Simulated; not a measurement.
# What HF and PBE0 cost for WH5O2F3

WH5O2F3 has 11 atoms, and is taken here as neutral and with spin multiplicity 1. A geometry optimisation at the PBE0-D4/def2-SVP level (127 basis functions) needed 89 s, on 4 threads of an Arm Neoverse V2. Every run below took under five minutes.

Neighbour distances at the start: W–F 1.86 to 1.89 Å, W–O 1.86 Å, W–H 1.67 to 1.71 Å, O–H 0.97 to 0.98 Å. No bond of normal length joins WH3OF3 and H2O, which come within 1.87 Å. Geometry optimisation, computed with an electronic-structure code. Settings: def2-SVP (127 functions); core potential. PBE0-D4 took 89 s on 4 threads of an Arm Neoverse V2. Result: energy −519.41143 hartree, dipole 1.72 D.

Neighbour distances at the start: W–F 1.84 to 1.91 Å, W–O 1.81 Å, W–H 1.65 to 1.70 Å, O–H 0.95 to 0.97 Å. No bond of normal length joins WH3OF3 and H2O, which come within 1.87 Å. Geometry optimisation, run with an electronic-structure code. Settings: def2-SVP (127 functions); core potential. HF took 82 s on 2 threads of an Arm Neoverse V1. Result: energy −517.06008 hartree, dipole 3.94 D.

The PBE0-D4 run was launched with `dft run input.yaml --threads 4 --pin off --max-ram 5120MiB --backend cpu --events-out ev --progress --plain --runs-dir out`.

Times are wall-clock times, each measured once on a host shared with other jobs, which makes it rough. The program was a development build of December 2026, and later builds may differ in speed. Unless noted, its times include a search for a lower state from other starts. The results hold for the settings shown, and need not be converged.
